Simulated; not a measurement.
# How long does CCSD(T) take for CH3Zn?

CH3Zn has 5 atoms, and is taken here with a charge of +1 and with spin multiplicity 1. A run at the CCSD(T)/def2-TZVPP level (137 basis functions) took 3.2 s, on 2 threads of an Intel Xeon 6975P-C (Granite Rapids). Every run below took under ten seconds.

Neighbour distances: Zn–C 2.05 Å, Zn–H 1.51 Å, C–H 1.10 Å. Single points, computed with an electronic-structure code. Settings: def2-TZVPP (137 functions). Hardware for each run: 2 threads of an Intel Xeon 6975P-C (Granite Rapids).
- PBE-D4: 1.2 s; energy −1818.57214 hartree
- r²SCAN-D4: 1.8 s; energy −1818.85719 hartree
- B3LYP-D4: 0.90 s; energy −1818.96336 hartree
- PBE0-D4: 0.85 s; energy −1818.59970 hartree, HOMO–LUMO gap 2.76 eV
- ωB97M-V: 2.2 s; energy −1818.78225 hartree
- CCSD(T) (10 frozen orbitals): 3.2 s; energy −1817.69402 hartree, correlation energy −0.62814 hartree

With matching settings and hardware, r²SCAN-D4 took about 1.4 times as long as PBE-D4, ωB97M-V about 1.8 times and CCSD(T) about 2.6 times. No ratio to PBE-D4 is drawn for B3LYP-D4 or PBE0-D4, because of a very short run.

The CCSD(T) run was launched with `dft run in.yaml --threads 2 --pin off --events-out ev --progress --plain --max-ram 4352MiB`.

Times are wall-clock times, each measured once on a host shared with other jobs, which makes it rough. The times of the program are those of a development build of December 2026. Unless noted, its times include a search for a lower state from other starts. The results hold for the settings shown, and need not be converged.
